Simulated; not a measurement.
# How long does CCSD(T) take for C8H8O?

C8H8O has 17 atoms, and is taken here with a charge of +1 and with spin multiplicity 2. A run at the CCSD(T)/def2-TZVPP level (391 basis functions) needed 4.4 min, on one NVIDIA H100 GPU and 2 threads of an AMD EPYC 7R13 (Zen 3).

Neighbour distances: C–O 1.21 Å, C–C 1.38 to 1.51 Å, C–H 1.08 to 1.09 Å. Single points, computed with an electronic-structure code. Settings: unrestricted. Hardware for each run: one NVIDIA H100 GPU and 2 threads of an AMD EPYC 7R13 (Zen 3).

| Method | Basis | Energy (hartree) | Correlation energy (hartree) | Wall time | Notes |
| --- | --- | --- | --- | --- | --- |
| PBE-D4 | def2-TZVPP (391 functions) | −384.24608 | – | 24 s |  |
| r²SCAN-D4 | def2-TZVPP (391 functions) | −384.49762 | – | 36 s |  |
| B3LYP-D4 | def2-TZVPP (391 functions) | −384.73707 | – | 39 s |  |
| PBE0-D4 | def2-TZVPP (391 functions) | −384.26102 | – | 27 s |  |
| ωB97M-V | def2-TZVPP (391 functions) | −384.54600 | – | 53 s |  |
| B2PLYP | def2-TZVPP (391 functions) | −384.37278 | – | 46 s | 9 frozen orbitals |
| MP2 | def2-QZVPP (753 functions) | −383.83568 | −1.49337 | 39 s | 9 frozen orbitals |
| CCSD(T) | def2-TZVPP (391 functions) | −383.87430 | −1.54826 | 4.4 min | 9 frozen orbitals |

No ratio to PBE-D4/def2-TZVPP is drawn for the higher levels, because of different settings or searches for a lower state. ⟨S²⟩ of the unrestricted determinant reaches 1.14, against 0.75 for a pure spin state. A busy host probably lengthened the runs of PBE-D4/def2-TZVPP, r²SCAN-D4/def2-TZVPP and PBE0-D4/def2-TZVPP.

The CCSD(T)/def2-TZVPP run was launched with `dft run in.yaml --threads 2 --pin off --events-out ev --progress --plain --max-ram 32768MiB --backend cuda --devices 0, --max-vram 18GiB`.

Times are wall-clock times, each measured once on a host shared with other jobs, which makes it rough. Other jobs may have used the GPU too. The program was a development build of December 2026, and later builds may differ in speed. Unless noted, its times include a search for a lower state from other starts. Results belong to these settings; their convergence is not shown here.
